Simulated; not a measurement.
# Timings for C6H9BS: r²SCAN, CCSD(T) and more

C6H9BS (SMILES BC1=CC=C(S)CC1) has 17 atoms, and is taken here as neutral and with spin multiplicity 1. A run at the CCSD(T)/def2-SVP level (161 basis functions) needed 1.8 min, on 2 threads of an Arm Neoverse V2. Every run below took under five minutes.

Neighbour distances include: C–S 1.76 Å, C–C 1.37 to 1.53 Å, B–C 1.53 Å, S–H 1.36 Å. Single points, computed with an electronic-structure code. Each one ran with 2 threads of an Arm Neoverse V2.

| Method | Basis | Energy (hartree) | Correlation energy (hartree) | Wall time | Notes |
| --- | --- | --- | --- | --- | --- |
| MP2 | def2-TZVPP (385 functions) | −655.96880 | −1.24980 | 35 s | 12 frozen orbitals |
| CCSD(T) | def2-SVP (161 functions) | −655.44248 | −1.13844 | 1.8 min | 12 frozen orbitals |

No ratio is drawn from the two times, since the runs differ in settings.

Another geometry was used too. Neighbour distances include: C–S 1.76 Å, C–C 1.34 to 1.53 Å, B–C 1.53 Å, S–H 1.33 Å. Single point, computed with an electronic-structure code. Settings: def2-SVP (161 functions); no search from other starts. r²SCAN-D4 took 5.4 s on 2 threads of an Arm Neoverse V2. Result: energy −656.55579 hartree, HOMO–LUMO gap 2.71 eV.

The CCSD(T)/def2-SVP run was launched with `dft run input.yaml --threads 2 --pin off --max-ram 5220MiB --events-out events.jsonl --progress --plain --runs-dir runs`.

Each time is the wall time of a single run on a host shared with other jobs, which makes it rough. The program was a development build of December 2026, and later builds may differ in speed. Unless noted, its times include a search for a lower state from other starts. The results hold for the settings shown, and need not be converged.
